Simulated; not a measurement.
# CH8BNOSi2: results and run times by method

CH8BNOSi2 (SMILES BN([SiH3])[SiH2]C=O) has 14 atoms, and is taken here as neutral and with spin multiplicity 1. A run at the CCSD(T)/def2-SVP level (132 basis functions) took 25 s, on 2 threads of an Intel Xeon at 2.7 GHz. Every run below took under a minute.

Neighbour distances include: Si–N 1.76 to 1.79 Å, Si–C 1.93 Å, C–O 1.22 Å, B–N 1.42 Å. Single points, run with an electronic-structure code. Each one ran with 2 threads of an Intel Xeon at 2.7 GHz.
- MP2 (def2-TZVPP, 320 functions; 14 frozen orbitals): 14 s; energy −775.48099 hartree, correlation energy −0.94360 hartree
- CCSD(T) (def2-SVP, 132 functions; 14 frozen orbitals): 25 s; energy −774.95217 hartree, correlation energy −0.85237 hartree

No ratio is drawn from the two times, since the runs differ in settings.

Another geometry was used too. Neighbour distances include: Si–N 1.74 to 1.79 Å, Si–C 1.91 Å, C–O 1.21 Å, B–N 1.41 Å. Single point, computed with an electronic-structure code. Settings: def2-SVP (132 functions); no search from other starts. r²SCAN-D4 took 2.2 s on 2 threads of an Intel Xeon at 2.7 GHz. Result: energy −776.25695 hartree, HOMO–LUMO gap 3.36 eV.

The CCSD(T)/def2-SVP run was launched with `dft run input.yaml --threads 2 --pin off --max-ram 5220MiB --events-out events.jsonl --progress --plain --runs-dir runs`.

Times are wall-clock times, each measured once on a host shared with other jobs, which makes it rough. The program was a development build of December 2026, and later builds may differ in speed. Unless noted, its times include a search for a lower state from other starts. Results belong to these settings; their convergence is not shown here.
